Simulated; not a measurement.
# Ge2Te2 at 9 levels of theory: results, times and hardware

Ge2Te2 has 4 atoms, and is taken here as neutral and with spin multiplicity 1. A run at the CCSD(T)/def2-SVP level (116 basis functions) finished in 6.5 s, on 4 threads of an Arm Neoverse V2, building on an earlier run. Every run below took under a minute.

Neighbour distances: Ge–Te 2.64 Å. Single points, computed with an electronic-structure code. Settings: no search from other starts. Each one ran with 4 threads of an Arm Neoverse V2.

| Method | Basis | Energy (hartree) | Correlation energy (hartree) | HOMO–LUMO gap (eV) | Dipole (D) | Wall time | Notes |
| --- | --- | --- | --- | --- | --- | --- | --- |
| PBE-D4 | def2-TZVP (196 functions) | −4689.56111 | – | 1.79 | 0.06 | 2.6 s | core potential; started from an earlier run; also forces |
| r²SCAN-D4 | def2-TZVP (196 functions) | −4690.36860 | – | 1.97 | – | 5.0 s | core potential; started from an earlier run |
| HF | STO-3G (90 functions) | −17197.85524 | – | 8.34 | – | 0.95 s |  |
| HSE06-D4 | def2-TZVP (196 functions) | −4689.68443 | – | 2.45 | – | 4.4 s | core potential; started from an earlier run |
| PBE0-D4 | def2-TZVP (196 functions) | −4689.68492 | – | 3.17 | – | 5.5 s | core potential; started from an earlier run |
| ωB97M-V | def2-TZVP (196 functions) | −4689.88663 | – | 6.64 | – | 12 s | core potential; started from an earlier run |
| MP2 | def2-TZVP (196 functions) | −4686.21829 | −1.38270 | – | – | 5.5 s | 26 frozen orbitals; core potential; started from an earlier run |
| RPA@PBE | def2-TZVP (196 functions) | −4686.58771 | −1.83090 | – | – | 6.5 s | 26 frozen orbitals; core potential; started from an earlier run |
| CCSD(T) | def2-SVP (116 functions) | −4684.97654 | −0.69076 | – | – | 6.5 s | 26 frozen orbitals; core potential; started from an earlier run |

No ratio to PBE-D4/def2-TZVP is drawn for the higher levels, since the runs differ in settings.

The CCSD(T)/def2-SVP run was launched with `dft run in.yaml --threads 4 --pin off --events-out ev --progress --plain --max-ram 4787MiB`.

Each time is the wall time of a single run on a shared host, where other jobs can slow it. The times of the program are those of a development build of December 2026. Results belong to these settings; their convergence is not shown here.
